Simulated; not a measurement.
# Sn21H32: results and run times by method

Sn21H32 has 53 atoms, and is taken here as neutral and with spin multiplicity 1. A run at the MP2/def2-TZVP level (1242 basis functions) took 38 s, on one NVIDIA H100 GPU and 11 threads of an AMD EPYC 7R13 (Zen 3), building on an earlier run.

Neighbour distances: Sn–Sn 2.81 to 2.82 Å, Sn–H 1.73 to 1.75 Å. Single points, run with an electronic-structure code. Settings: def2-TZVP (1242 functions); no search from other starts; core potential; started from an earlier run. Each one ran with one NVIDIA H100 GPU and 11 threads of an AMD EPYC 7R13 (Zen 3).

| Method | Energy (hartree) | Correlation energy (hartree) | HOMO–LUMO gap (eV) | Dipole (D) | Wall time | Notes |
| --- | --- | --- | --- | --- | --- | --- |
| PBE-D4 | −4519.96764 | – | 2.87 | 0.24 | 11 s | density fitting; also forces |
| r²SCAN-D4 | −4521.70758 | – | 3.24 | 0.24 | 12 s | density fitting; also forces |
| PBE0-D4 | −4520.20940 | – | 4.38 | – | 11 s | density fitting |
| MP2 | −4506.19088 | −6.85013 | – | – | 38 s | 84 frozen orbitals |

No ratio to PBE-D4 is drawn for r²SCAN-D4, PBE0-D4 or MP2, because of different settings or a start from an earlier run.

The MP2 run was launched with `dft run in.yaml --threads 11 --pin off --events-out ev --progress --plain --max-ram 174080MiB --backend cuda --devices 0, --max-vram 75GiB`.

Each time is the wall time of a single run on a host shared with other jobs, which makes it rough. The times of the program are those of a development build of December 2026. Results belong to these settings; their convergence is not shown here.
